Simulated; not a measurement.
# The cost of calculations on CHBN

CHBN has 4 atoms, and is taken here with a charge of −1 and with spin multiplicity 1. A run at the CCSD(T)/def2-TZVPPD level (128 basis functions) finished in 3.9 s, on 2 threads of an Arm Neoverse V1. Every run below took under ten seconds.

Neighbour distances: C–N 1.29 Å, B–N 1.51 Å, B–C 1.52 Å, C–H 1.10 Å. Single points, run with an electronic-structure code. Settings: def2-TZVPPD (128 functions). Hardware for each run: 2 threads of an Arm Neoverse V1.
- PBE-D4: 0.95 s; energy −118.10622 hartree
- r²SCAN-D4: 2.1 s; energy −118.18274 hartree
- B3LYP-D4: 1.2 s; energy −118.26663 hartree
- PBE0-D4: 1.1 s; energy −118.10914 hartree, HOMO–LUMO gap 3.58 eV
- ωB97M-V: 3.8 s; energy −118.22073 hartree
- CCSD(T) (3 frozen orbitals): 3.9 s; energy −117.99754 hartree, correlation energy −0.48430 hartree

On like hardware and at like settings, ωB97M-V took about 1.8 times as long as r²SCAN-D4, and CCSD(T) about 1.9 times. The highest filled level lies above zero in at least one run, where the extra charge is then held only by the finite basis.

The CCSD(T) run was launched with `dft run in.yaml --threads 2 --pin off --events-out ev --progress --plain --max-ram 4352MiB`.

Each time is the wall time of a single run on a shared host, where other jobs can slow it. The program was a development build of December 2026, and later builds may differ in speed. Unless noted, its times include a search for a lower state from other starts. Results belong to these settings; their convergence is not shown here.
